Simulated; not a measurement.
# How long does r²SCAN take for CaB3H3O7?

The system is a periodic cell of composition CaB3H3O7. A run at the r²SCAN level (56 atoms, 3×3×3 k mesh) needed 4.5 min, on 1 thread of an Arm Neoverse V1.

Starting cell: 56 atoms, space group P2_1/c, edges of 7.249, 8.142 and 8.386 Å, angles of 90°, 98.3° and 90°, 8.75 Å³ per atom. Relaxation of the atoms, computed with an electronic-structure code. Further output: populations, fields on a grid and field gradients. Settings: plane waves to 420 eV with PAW; a 3×3×3 k mesh; no spin polarisation. PBE took 11 min on 1 thread of an Arm Neoverse V1. Result: gap 5.94 eV.

Cell: 56 atoms, space group P2_1/c, edges of 7.249, 8.142 and 8.386 Å, angles of 90°, 98.3° and 90°, 8.75 Å³ per atom. Single point with forces, stress, populations, fields on a grid and field gradients, computed with an electronic-structure code. Settings: plane waves to 500 eV with PAW; a 3×3×3 k mesh; no spin polarisation. r²SCAN took 4.5 min on 1 thread of an Arm Neoverse V1. Result: gap 6.48 eV, pressure −2.6 GPa, largest force 0.394 eV/Å.

The r²SCAN run was launched with `dft run input.yaml --threads 1 --pin off --max-ram 3072MiB --backend cpu --events-out ev --progress --plain --runs-dir out`.

Times are wall-clock times, each measured once on a shared host, where other jobs can slow it. The times of the program are those of a development build of December 2026. Gaps are read on the k mesh, which can miss the band edges. The results hold for the settings shown, and need not be converged.
